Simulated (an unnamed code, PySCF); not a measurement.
# What PBE and BHandHLYP cost for C3H5BF2O

C3H5BF2O (SMILES FB(F)CC1CO1) has 12 atoms, and is taken here as neutral and with spin multiplicity 1. An NMR calculation at the BHandHLYP/pcSseg-1 level (144 basis functions) needed 12 s in PySCF, on 1 thread of an Arm Neoverse V1.

Neighbour distances include: B–F 1.32 Å, C–O 1.41 Å, C–C 1.46 to 1.50 Å, B–C 1.56 Å. NMR calculations, computed with PySCF 2.14.0 (with in-house routines). Settings: pcSseg-1 (144 functions); density fitting. Hardware for each run: 1 thread of an Arm Neoverse V1.
- BLYP: 19 s; mean C shielding 136.0 ppm, mean H shielding 29.42 ppm, HOMO–LUMO gap 5.31 eV
- PBE: 19 s; mean C shielding 141.3 ppm, mean H shielding 29.24 ppm, HOMO–LUMO gap 5.31 eV
- BHandHLYP: 12 s; mean C shielding 148.9 ppm, mean H shielding 29.54 ppm, HOMO–LUMO gap 10.81 eV
- WP04: 12 s; mean C shielding 133.9 ppm, mean H shielding 29.62 ppm, HOMO–LUMO gap 7.03 eV
- mPW1PW91: 12 s; mean C shielding 146.8 ppm, mean H shielding 29.39 ppm, HOMO–LUMO gap 8.11 eV

On like hardware and at like settings, mPW1PW91 took about 0.65 times as long as PBE. A ratio under one can come from fewer iterations or a quieter host.

Another geometry was used too. Neighbour distances include: C–O 1.40 Å, B–F 1.32 Å, C–C 1.46 to 1.52 Å, B–C 1.58 Å. Single point, run with the unnamed code. Settings: def2-SVP (123 functions); no search from other starts. r²SCAN-D4 result: energy −416.64934 hartree.

The r²SCAN-D4/def2-SVP run was launched with `dft run input.yaml --threads 2 --pin off --max-ram 4350MiB --events-out events.jsonl --progress --plain --runs-dir runs`.

Times are wall-clock times, each measured once on a shared host, where other jobs can slow it. The unnamed code was a development build of December 2026. Results belong to these settings; their convergence is not shown here.
